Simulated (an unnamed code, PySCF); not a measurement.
# Timings for C4H4Cl2O2: r²SCAN and more

C4H4Cl2O2 (SMILES COC(=CCl)C(=O)Cl) has 12 atoms, and is taken here as neutral and with spin multiplicity 1.

Neighbour distances: C–Cl 1.69 to 1.76 Å, C–O 1.19 to 1.42 Å, C–C 1.35 to 1.47 Å, C–H 1.08 to 1.10 Å. Single points, computed with the unnamed code. Each run used 4 threads of an Arm Neoverse V2.

| Method | Basis | Energy (hartree) | Wall time | Notes |
| --- | --- | --- | --- | --- |
| r²SCAN-D4 | def2-SVP (140 functions) | −1224.90945 | 2.0 s | no search from other starts |
| HF | STO-3G (52 functions) | −1208.72299 | 0.20 s |  |

No ratio is drawn from the two times, since the runs differ in settings.

Another geometry was used too. Neighbour distances: C–Cl 1.71 to 1.76 Å, C–O 1.19 to 1.41 Å, C–C 1.34 to 1.49 Å, C–H 1.08 to 1.09 Å. NMR calculation with field gradients, run with PySCF 2.14.0 (with in-house routines). Settings: pcSseg-1 (170 functions); density fitting; PBE0. Result: mean C shielding 60.2 ppm, mean H shielding 26.59 ppm, HOMO–LUMO gap 5.22 eV.

The r²SCAN-D4/def2-SVP run was launched with `dft run input.yaml --threads 4 --pin off --max-ram 7830MiB --events-out events.jsonl --progress --plain --runs-dir runs`.

Times are wall-clock times, each measured once on a host shared with other jobs, which makes it rough. The times of the unnamed code are those of a development build of December 2026. Unless noted, its times include a search for a lower state from other starts. The results hold for the settings shown, and need not be converged.
